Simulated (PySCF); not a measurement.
PrN4H8: results and run times by method

PrN4H8 has 13 atoms, and is taken here as neutral and with spin multiplicity 1. A run at the TPSSh level (126 basis functions) took 16 s in PySCF, on 2 threads of an Arm Neoverse V1, building on an earlier run. Every run below took under a minute.

Neighbour distances: Pr–N 2.19 Å, Pr–H 2.88 Å, N–H 1.02 Å. Single points with forces, run with PySCF 2.14.0. Settings: Pr lcecp-2-SVP with ECP47, N def2-SVP, H def2-SVP (126 functions); density fitting; one f electron in the core, outside the multiplicity; started from an earlier run. Each run used 2 threads of an Arm Neoverse V1.

Method  Energy (hartree)  HOMO–LUMO gap (eV)  Wall time
BLYP    −262.93903        4.13                11 s
TPSSh   −263.05481        5.30                16 s

No ratio is drawn from the two times, because of a start from an earlier run.

The TPSSh run was launched with:
    OMP_NUM_THREADS=2 python run.py

Each time is the wall time of a single run on a host shared with other jobs, which makes it rough. Results belong to these settings; their convergence is not shown here.
